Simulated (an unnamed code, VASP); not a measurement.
# Timings for B4Sb3N: PBE, HSE06 and more

The system is a crystal of composition B4Sb3N. A run at the HSE06 level (8 atoms, 4×4×4 k mesh) took 1.7 min in the unnamed code, on 4 threads of an Arm Neoverse V1.

Cell: 8 atoms, space group I-42m, edges of 5.868 Å, angles of 130.4°, 130.4° and 72.7°, 14.30 Å³ per atom. Single points with forces, stress and bands on a path, computed with the unnamed code. Settings: no spin polarisation. Each run used 4 threads of an Arm Neoverse V1.

| Method | Basis | k mesh | Gap (eV) | Pressure (GPa) | Largest force (eV/Å) | Wall time | Notes |
| --- | --- | --- | --- | --- | --- | --- | --- |
| PBE | PAW, 420 eV | 8×8×8 | 0.46 | 1.2 | 0.153 | 13 s |  |
| r²SCAN | PAW, 500 eV | 8×8×8 | 0.69 | 0.0 | 0.003 | 16 s | also fields on a grid |
| HSE06 | PAW, 420 eV | 4×4×4 | 1.06 | −2.4 | 0.097 | 1.7 min |  |
| PBE0 | PAW, 420 eV | 4×4×4 | 1.71 | −2.5 | 0.069 | 1.7 min |  |

No ratio to PBE is drawn for r²SCAN, HSE06 or PBE0, since the runs differ in settings.

The cell is the same as above. Single points with forces and stress, run with VASP 6.6.1. Settings: no spin polarisation.

| Method | Basis | k mesh | Gap (eV) | Pressure (GPa) | Largest force (eV/Å) | Hardware |
| --- | --- | --- | --- | --- | --- | --- |
| PBE | PAW (B, N, Sb), 600 eV | 8×8×8 | 0.46 | 1.6 | 0.213 | 1 MPI rank, AMD EPYC (Zen 5) |
| r²SCAN | PAW (B, N, Sb), 660 eV | 6×6×6 | 0.67 | 0.6 | 0.039 | 1 MPI rank, AMD EPYC (Zen 5) |
| HSE06 | PAW (B, N, Sb), 520 eV | 4×4×4 | 1.08 | −3.1 | 0.036 | 4 MPI ranks, Intel Xeon Platinum 8375C (Ice Lake) |

Starting cell: 8 atoms, space group I-42m, edges of 5.883 Å, angles of 130.4°, 130.4° and 72.8°, 14.43 Å³ per atom. Relaxation of cell and atoms, computed with the unnamed code. Settings: plane waves to 500 eV with PAW; a 6×6×6 k mesh; no spin polarisation. r²SCAN took 31 s on 4 threads of an Arm Neoverse V1. Result: relaxed volume 14.30 Å³/atom, gap 0.67 eV.

The HSE06 (unnamed code) run was launched with `dft run input.yaml --threads 4 --pin off --max-ram 6451MiB --backend cpu --events-out ev --progress --plain --runs-dir out`.

Each time is the wall time of a single run on a shared host, where other jobs can slow it. The times of the unnamed code are those of a development build of December 2026. Gaps are read on the k mesh, which can miss the band edges. Results belong to these settings; their convergence is not shown here.
